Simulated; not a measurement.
# How long does r²SCAN take for SiPNH?

SiPNH (SMILES N=[Si]=[P]) has 4 atoms, and is taken here as neutral and with spin multiplicity 2. A run at the r²SCAN-D4/def2-SVP level (55 basis functions) needed 6.3 s, on 1 thread of an AMD EPYC (Zen 3). Every run below took under ten seconds.

Neighbour distances: Si–P 2.08 Å, Si–N 1.61 Å, N–H 1.01 Å. Single points, computed with an electronic-structure code. Settings: unrestricted. Each run used 1 thread of an AMD EPYC (Zen 3).
- r²SCAN-D4 (def2-SVP, 55 functions; no search from other starts): 6.3 s; energy −685.79170 hartree
- HF (STO-3G, 24 functions): 1.6 s; energy −676.69080 hartree

No ratio is drawn from the two times, since the runs differ in settings. ⟨S²⟩ of the unrestricted determinant reaches 1.88, against 0.75 for a pure spin state.

The r²SCAN-D4/def2-SVP run was launched with `dft run input.yaml --threads 1 --pin off --max-ram 2610MiB --events-out events.jsonl --progress --plain --runs-dir runs`.

Each time is the wall time of a single run on a host shared with other jobs, which makes it rough. The times of the program are those of a development build of December 2026. Unless noted, its times include a search for a lower state from other starts. Results belong to these settings; their convergence is not shown here.
